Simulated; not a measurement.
# How long does r²SCAN take for C2H2SiZn2?

C2H2SiZn2 has 7 atoms, and is taken here as neutral and with spin multiplicity 1. A run at the r²SCAN-D4/def2-SVP level (118 basis functions) took 2.6 s, on 2 threads of an Arm Neoverse V2.

Neighbour distances include: Zn–Si 2.35 Å, Zn–C 2.29 Å, Si–C 1.86 Å, C–C 1.23 Å. Single points, run with an electronic-structure code. Hardware for each run: 2 threads of an Arm Neoverse V2.

| Method | Basis | Energy (hartree) | Wall time | Notes |
| --- | --- | --- | --- | --- |
| r²SCAN-D4 | def2-SVP (118 functions) | −3924.78838 | 2.6 s | no search from other starts |
| HF | STO-3G (57 functions) | −3875.86712 | 5.4 s |  |

No ratio is drawn from the two times, since the runs differ in settings.

The r²SCAN-D4/def2-SVP run was launched with `dft run input.yaml --threads 2 --pin off --max-ram 4350MiB --events-out events.jsonl --progress --plain --runs-dir runs`.

Each time is the wall time of a single run on a shared host, where other jobs can slow it. The program was a development build of December 2026, and later builds may differ in speed. Unless noted, its times include a search for a lower state from other starts. The results hold for the settings shown, and need not be converged.
